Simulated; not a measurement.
C3H4FNa: results and run times by method

C3H4FNa has 9 atoms, and is taken here as neutral and with spin multiplicity 1. A run at the r²SCAN-D4/def2-SVP level (91 basis functions) finished in 2.4 s, on 1 thread of an Intel Xeon Platinum 8259CL (Cascade Lake). Every run below took under ten seconds.

Neighbour distances include: Na–F 2.07 Å, Na–C 2.34 to 2.61 Å, C–F 1.42 Å, C–C 1.35 to 1.41 Å. Single points, run with an electronic-structure code. Hardware for each run: 1 thread of an Intel Xeon Platinum 8259CL (Cascade Lake).

Method     Basis                    Energy (hartree)  Wall time  Notes
r²SCAN-D4  def2-SVP (91 functions)  −378.44545        2.4 s      no search from other starts
HF         STO-3G (33 functions)    −372.35881        0.26 s

No cost ratio is given, since the runs differ in settings.

The r²SCAN-D4/def2-SVP run was launched with:
    dft run input.yaml --threads 1 --pin off --max-ram 2610MiB --events-out events.jsonl --progress --plain --runs-dir runs

Times are wall-clock times, each measured once on a host shared with other jobs, which makes it rough. The times of the program are those of a development build of December 2026. Unless noted, its times include a search for a lower state from other starts. The results hold for the settings shown, and need not be converged.
